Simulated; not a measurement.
# SiNH5O at 2 levels of theory: results, times and hardware

SiNH5O (SMILES N[SiH2]O) has 8 atoms, and is taken here as neutral and with spin multiplicity 3, which need not be its ground state. A run at the PBE0/def2-TZVPD level (165 basis functions) took 16 s, on 1 thread of an Arm Neoverse V1. Every run below took under a minute.

Neighbour distances include: Si–O 1.67 Å, Si–N 1.71 Å, Si–H 1.49 to 1.50 Å, O–H 0.96 Å. Single point, computed with an electronic-structure code. Settings: def2-TZVPD (165 functions); unrestricted. PBE0 took 16 s on 1 thread of an Arm Neoverse V1. Result: energy −422.12180 hartree.

Another geometry was used too. Neighbour distances include: Si–O 1.64 Å, Si–N 1.72 Å, Si–H 1.46 Å, O–H 0.95 Å. Single point, computed with an electronic-structure code. Settings: def2-SVP (71 functions); unrestricted; no search from other starts. r²SCAN-D4 took 3.9 s on 1 thread of an Arm Neoverse V1. Result: energy −421.99452 hartree.

The PBE0/def2-TZVPD run was launched with `dft run input.yaml --threads 1 --pin off --max-ram 2610MiB --events-out events.jsonl --progress --plain --runs-dir runs`.

Each time is the wall time of a single run on a shared host, where other jobs can slow it. The program was a development build of December 2026, and later builds may differ in speed. Unless noted, its times include a search for a lower state from other starts. Results belong to these settings; their convergence is not shown here.
